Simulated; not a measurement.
# What r²SCAN and CCSD(T) cost for C6H5NO2

C6H5NO2 (SMILES C=Cc1ocnc1C=O) has 14 atoms, and is taken here as neutral and with spin multiplicity 1. A run at the CCSD(T)/def2-SVP level (151 basis functions) needed 2.4 min, on 2 threads of an Intel Xeon at 2.5 GHz (Skylake/Cascade Lake). Every run below took under five minutes.

Neighbour distances: C–O 1.21 to 1.36 Å, C–N 1.29 to 1.39 Å, C–C 1.34 to 1.47 Å, C–H 1.09 to 1.12 Å. Single points, computed with an electronic-structure code. Each run used 2 threads of an Intel Xeon at 2.5 GHz (Skylake/Cascade Lake).
- MP2 (def2-TZVPP, 349 functions; 9 frozen orbitals): 62 s; energy −436.00651 hartree, correlation energy −1.58931 hartree
- CCSD(T) (def2-SVP, 151 functions; 9 frozen orbitals): 2.4 min; energy −435.30495 hartree, correlation energy −1.38672 hartree

No cost ratio is given, since the runs differ in settings.

Another geometry was used too. Neighbour distances: C–O 1.21 to 1.35 Å, C–N 1.29 to 1.37 Å, C–C 1.33 to 1.45 Å, C–H 1.07 to 1.10 Å. Single point, computed with an electronic-structure code. Settings: def2-SVP (151 functions); no search from other starts. r²SCAN-D4 took 6.6 s on 2 threads of an Intel Xeon at 2.5 GHz (Skylake/Cascade Lake). Result: energy −436.24668 hartree, HOMO–LUMO gap 3.23 eV.

The CCSD(T)/def2-SVP run was launched with `dft run input.yaml --threads 2 --pin off --max-ram 5220MiB --events-out events.jsonl --progress --plain --runs-dir runs`.

Times are wall-clock times, each measured once on a host shared with other jobs, which makes it rough. The program was a development build of December 2026, and later builds may differ in speed. Unless noted, its times include a search for a lower state from other starts. The results hold for the settings shown, and need not be converged.
